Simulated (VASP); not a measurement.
# IrS: results and run times by method

The system is a crystal of composition IrS. A run at the HSE06 level (2 atoms, 5×5×5 k mesh) needed 9.3 min in VASP, with 1 MPI rank on an Intel Xeon. Every run below took under ten minutes.

Cell: 2 atoms, space group Fm-3m, edges of 3.495 Å, angles of 60°, 15.10 Å³ per atom. Single points, run with VASP 6.6.1. Settings: no spin polarisation.
- PBE (plane waves to 520 eV with PAW (Ir, S); 6×6×6 mesh): 14 s with 1 MPI rank on an Intel Xeon Platinum 8259CL (Cascade Lake); no gap, pressure 0.5 GPa
- PBEsol (plane waves to 520 eV with PAW (Ir, S); 10×10×10 mesh): 17 s with 1 MPI rank on an AMD EPYC 7R43 (Zen 3); no gap, pressure −6.7 GPa
- r²SCAN (plane waves to 620 eV with PAW (Ir_sv_GW, S); 12×12×12 mesh): 1.8 min with 1 MPI rank on an Intel Xeon Platinum 8375C (Ice Lake); no gap, pressure −3.3 GPa

No ratio to PBE is drawn for r²SCAN, since the runs differ in hardware and settings. The time of r²SCAN includes a first step with PBE, which took 29 s.

Another cell: 2 atoms, space group Fm-3m, edges of 3.779 Å, angles of 60°, 19.08 Å³ per atom. Single point, computed with VASP 6.6.1. Settings: plane waves to 400 eV with PAW (Ir, S); a 5×5×5 k mesh; no spin polarisation. HSE06 took 9.3 min with 1 MPI rank on an Intel Xeon. Result: no gap, pressure −26.4 GPa.

The time of HSE06 includes a first step with PBE, which took 8.0 s.

Each step of the HSE06 run was launched with `mpirun -np 1 vasp_std > vasp.out`.

Each time is the wall time of a single run on a shared host, where other jobs can slow it. Results belong to these settings; their convergence is not shown here.
